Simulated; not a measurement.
# Timings for C4H8B2: r²SCAN and PBE0

C4H8B2 (SMILES B1C=CCBC1) has 14 atoms, and is taken here as neutral and with spin multiplicity 3, which need not be its ground state. A run at the PBE0/def2-SVPD level (184 basis functions) took 13 s, on 2 threads of an Intel Xeon at 2.7 GHz. Every run below took under a minute.

Neighbour distances: C–C 1.36 to 1.51 Å, B–C 1.55 to 1.58 Å, C–H 1.10 to 1.12 Å, B–H 1.21 Å. Single point, computed with an electronic-structure code. Settings: def2-SVPD (184 functions); unrestricted. PBE0 took 13 s on 2 threads of an Intel Xeon at 2.7 GHz. Result: energy −206.38479 hartree.

Another geometry was used too. Neighbour distances: C–C 1.34 to 1.50 Å, B–C 1.54 to 1.58 Å, C–H 1.09 to 1.10 Å, B–H 1.17 Å. Single point, run with an electronic-structure code. Settings: def2-SVP (124 functions); unrestricted; no search from other starts. r²SCAN-D4 took 5.4 s on 2 threads of an Intel Xeon at 2.7 GHz. Result: energy −206.50444 hartree.

The PBE0/def2-SVPD run was launched with `dft run input.yaml --threads 2 --pin off --max-ram 4350MiB --events-out events.jsonl --progress --plain --runs-dir runs`.

Each time is the wall time of a single run on a shared host, where other jobs can slow it. The program was a development build of December 2026, and later builds may differ in speed. Unless noted, its times include a search for a lower state from other starts. The results hold for the settings shown, and need not be converged.
